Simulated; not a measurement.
# How long does CCSD(T) take for C3H7BO?

C3H7BO (SMILES B1CCCO1) has 12 atoms, and is taken here as neutral and with spin multiplicity 1. A run at the CCSD(T)/def2-SVP level (105 basis functions) finished in 24 s, on 2 threads of an Intel Xeon at 2.5 GHz (Skylake/Cascade Lake). Every run below took under a minute.

Neighbour distances include: C–O 1.44 Å, B–O 1.35 Å, C–C 1.54 to 1.55 Å, B–C 1.58 Å. Single points, computed with an electronic-structure code. Hardware for each run: 2 threads of an Intel Xeon at 2.5 GHz (Skylake/Cascade Lake).
- PBE0 (def2-TZVPD, 251 functions; also forces): 25 s; energy −218.46613 hartree, HOMO–LUMO gap 8.50 eV, dipole 1.81 D
- MP2 (def2-TZVPP, 253 functions; 5 frozen orbitals): 21 s; energy −218.19477 hartree, correlation energy −0.84221 hartree
- CCSD(T) (def2-SVP, 105 functions; 5 frozen orbitals): 24 s; energy −217.86383 hartree, correlation energy −0.75596 hartree

No ratio to PBE0/def2-TZVPD is drawn for MP2/def2-TZVPP or CCSD(T)/def2-SVP, since the runs differ in settings.

Another geometry was used too. Neighbour distances include: C–O 1.42 Å, B–O 1.33 Å, C–C 1.54 Å, B–C 1.60 Å. Single point, run with an electronic-structure code. Settings: def2-SVP (105 functions); no search from other starts. r²SCAN-D4 took 1.5 s on 2 threads of an Intel Xeon at 2.7 GHz. Result: energy −218.35097 hartree.

The CCSD(T)/def2-SVP run was launched with `dft run input.yaml --threads 2 --pin off --max-ram 4350MiB --events-out events.jsonl --progress --plain --runs-dir runs`.

Times are wall-clock times, each measured once on a host shared with other jobs, which makes it rough. The program was a development build of December 2026, and later builds may differ in speed. Unless noted, its times include a search for a lower state from other starts. The results hold for the settings shown, and need not be converged.
